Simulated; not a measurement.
# FeGe10 at 6 levels of theory: results, times and hardware

FeGe10 has 11 atoms, and is taken here as neutral and with spin multiplicity 1. A run at the RPA@PBE/def2-TZVP level (525 basis functions) needed 21 s, on one NVIDIA H100 GPU and 2 threads of an AMD EPYC 7R13 (Zen 3), building on an earlier run.

Neighbour distances: Ge–Ge 2.50 to 2.98 Å, Fe–Ge 2.36 to 2.73 Å. Single points, run with an electronic-structure code. Settings: no search from other starts.
- PBE-D4 (def2-TZVP, 525 functions; density fitting; started from an earlier run; also forces): 15 s on one NVIDIA H100 GPU and 2 threads of an AMD EPYC 7R13 (Zen 3); energy −22030.86398 hartree, HOMO–LUMO gap 0.73 eV, dipole 0.20 D
- r²SCAN-D4 (def2-TZVP, 525 functions; density fitting; started from an earlier run): 11 s on one NVIDIA H100 GPU and 2 threads of an AMD EPYC 7R13 (Zen 3); energy −22034.01691 hartree, HOMO–LUMO gap 0.85 eV
- HF (STO-3G, 198 functions): 1.8 min on 2 threads of an AMD EPYC 7R13 (Zen 3); energy −21766.25516 hartree, HOMO–LUMO gap 5.10 eV
- PBE0-D4 (def2-TZVP, 525 functions; density fitting; started from an earlier run): 13 s on one NVIDIA H100 GPU and 2 threads of an AMD EPYC 7R13 (Zen 3); energy −22031.25176 hartree, HOMO–LUMO gap 2.22 eV
- MP2 (def2-TZVP, 525 functions; 95 frozen orbitals; started from an earlier run): 93 s on one NVIDIA H100 GPU and 2 threads of an AMD EPYC 7R13 (Zen 3); energy −22019.22489 hartree, correlation energy −3.31833 hartree
- RPA@PBE (def2-TZVP, 525 functions; 95 frozen orbitals; started from an earlier run): 21 s on one NVIDIA H100 GPU and 2 threads of an AMD EPYC 7R13 (Zen 3); energy −22020.19968 hartree, correlation energy −4.65456 hartree

No ratio to PBE-D4/def2-TZVP is drawn for the higher levels, since the runs differ in settings.

The RPA@PBE/def2-TZVP run was launched with `dft run in.yaml --threads 2 --pin off --events-out ev --progress --plain --max-ram 32768MiB --backend cuda --devices 0, --max-vram 18GiB`.

Times are wall-clock times, each measured once on a shared host, where other jobs can slow it. Other jobs may have used the GPU too. The program was a development build of December 2026, and later builds may differ in speed. Results belong to these settings; their convergence is not shown here.
